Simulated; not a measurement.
# Timings for C3H7ClGeO: PBE, CCSD(T) and more

C3H7ClGeO (SMILES CC(C)[O][Ge][Cl]) has 13 atoms, and is taken here as neutral and with spin multiplicity 1. A run at the CCSD(T)/def2-TZVPP level (312 basis functions) finished in 12 s, on one NVIDIA H100 GPU and 2 threads of an AMD EPYC 7R13 (Zen 3). Every run below took under a minute.

Neighbour distances include: Ge–Cl 2.23 Å, Ge–O 1.76 Å, C–O 1.43 Å, C–C 1.52 Å. Single points, run with an electronic-structure code. Each one ran with one NVIDIA H100 GPU and 2 threads of an AMD EPYC 7R13 (Zen 3).

| Method | Basis | Energy (hartree) | Correlation energy (hartree) | HOMO–LUMO gap (eV) | Dipole (D) | Wall time | Notes |
| --- | --- | --- | --- | --- | --- | --- | --- |
| PBE-D4 | def2-TZVPP (312 functions) | −2730.39109 | – | 3.68 | 1.59 | 6.0 s | also forces |
| r²SCAN-D4 | def2-TZVPP (312 functions) | −2730.97703 | – | 4.01 | 1.65 | 5.5 s | also forces |
| PBE0-D4 | def2-TZVPP (312 functions) | −2730.49397 | – | 5.60 | – | 4.7 s |  |
| ωB97M-V | def2-TZVPP (312 functions) | −2730.90296 | – | 9.69 | 1.55 | 13 s | also forces |
| ωB97X-V | def2-TZVPP (312 functions) | −2730.80639 | – | 9.88 | – | 7.0 s |  |
| B2PLYP | def2-TZVPP (312 functions) | −2730.46712 | – | – | – | 6.0 s | 18 frozen orbitals |
| MP2 | def2-QZVPP (597 functions) | −2729.14959 | −1.51697 | – | – | 4.8 s | 18 frozen orbitals |
| CCSD(T) | def2-TZVPP (312 functions) | −2728.84626 | −1.27748 | – | – | 12 s | 18 frozen orbitals |

No ratio to PBE-D4/def2-TZVPP is drawn for the higher levels, because of different settings or a GPU on a shared host.

Another geometry was used too. Neighbour distances include: Ge–Cl 2.19 Å, Ge–O 1.78 Å, C–O 1.42 Å, C–C 1.51 Å. Single points, run with an electronic-structure code. Settings: def2-TZVPP (312 functions). Each run used 4 threads of an AMD EPYC 9R14 (Zen 4).

| Method | Energy (hartree) | Correlation energy (hartree) | HOMO–LUMO gap (eV) | Wall time | Notes |
| --- | --- | --- | --- | --- | --- |
| BLYP-D4 | −2731.12967 | – | 3.43 | 2.4 s |  |
| RPA@PBE | −2729.38364 | −1.89900 | – | 6.5 s | 18 frozen orbitals |

At the same numerical settings on the same kind of machine, RPA@PBE took about 2.7 times as long as BLYP-D4.

The CCSD(T)/def2-TZVPP run was launched with `dft run in.yaml --threads 2 --pin off --events-out ev --progress --plain --max-ram 32768MiB --backend cuda --devices 0, --max-vram 18GiB`.

Times are wall-clock times, each measured once on a host shared with other jobs, which makes it rough. Other jobs may have used the GPU too. The times of the program are those of a development build of December 2026. Unless noted, its times include a search for a lower state from other starts. The results hold for the settings shown, and need not be converged.
